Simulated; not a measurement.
BSi2H7S: results and run times by method

BSi2H7S (SMILES [SiH3][SiH2]BS) has 11 atoms, and is taken here as neutral and with spin multiplicity 1. A run at the CCSD(T)/def2-TZVPP level (255 basis functions) took 96 s, on 4 threads of an Arm Neoverse V1. Every run below took under five minutes.

Neighbour distances include: Si–Si 2.35 Å, B–S 1.76 Å, B–Si 2.00 Å, S–H 1.35 Å. Single points, computed with an electronic-structure code. Each one ran with 4 threads of an Arm Neoverse V1.

Method     Basis                       Energy (hartree)  Correlation energy (hartree)  HOMO–LUMO gap (eV)  Dipole (D)  Wall time  Notes
PBE-D4     def2-TZVPP (255 functions)  −1005.76279       –                             3.98                0.73        2.6 s      also forces
r²SCAN-D4  def2-TZVPP (255 functions)  −1006.18192       –                             4.44                0.68        5.5 s      also forces
B3LYP-D4   def2-TZVPP (255 functions)  −1006.36823       –                             5.60                0.66        5.0 s      also forces
PBE0-D4    def2-TZVPP (255 functions)  −1005.86452       –                             5.95                –           3.3 s
ωB97X-V    def2-TZVPP (255 functions)  −1006.12438       –                             10.29               –           8.5 s
B2PLYP     def2-TZVPP (255 functions)  −1005.87536       –                             –                   –           5.5 s      16 frozen orbitals
MP2        def2-QZVPP (477 functions)  −1004.80986       −0.57417                      –                   –           20 s       16 frozen orbitals
CCSD(T)    def2-TZVPP (255 functions)  −1004.83741       −0.63171                      –                   –           96 s       16 frozen orbitals

At the same numerical settings on the same kind of machine, r²SCAN-D4/def2-TZVPP took about 2.1 times as long as PBE-D4/def2-TZVPP, and B3LYP-D4/def2-TZVPP about 1.9 times. No ratio to PBE-D4/def2-TZVPP is drawn for the other higher levels, since the runs differ in settings.

The CCSD(T)/def2-TZVPP run was launched with:
    dft run in.yaml --threads 4 --pin off --events-out ev --progress --plain --max-ram 10444MiB

Times are wall-clock times, each measured once on a shared host, where other jobs can slow it. The program was a development build of December 2026, and later builds may differ in speed. Unless noted, its times include a search for a lower state from other starts. Results belong to these settings; their convergence is not shown here.
